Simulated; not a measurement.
The cost of calculations on C2H6AlBr

C2H6AlBr (SMILES C[CH]1[AlH2-][Br+]1) has 10 atoms, and is taken here as neutral and with spin multiplicity 1. A run at the r²SCAN-D4/def2-SVP level (108 basis functions) finished in 2.5 s, on 2 threads of an Arm Neoverse V1. Every run below took under ten seconds.

Neighbour distances include: Al–Br 2.43 Å, C–Br 2.13 Å, Al–C 2.03 Å, C–C 1.51 Å. Single points, run with an electronic-structure code. Each run used 2 threads of an Arm Neoverse V1.

Method     Basis                     Energy (hartree)  Wall time  Notes
r²SCAN-D4  def2-SVP (108 functions)  −2895.86180       2.5 s      no search from other starts
HF         STO-3G (43 functions)     −2861.98853       0.22 s

No cost ratio is given, since the runs differ in settings.

The r²SCAN-D4/def2-SVP run was launched with:
    dft run input.yaml --threads 2 --pin off --max-ram 4350MiB --events-out events.jsonl --progress --plain --runs-dir runs

Each time is the wall time of a single run on a shared host, where other jobs can slow it. The times of the program are those of a development build of December 2026. Unless noted, its times include a search for a lower state from other starts. The results hold for the settings shown, and need not be converged.
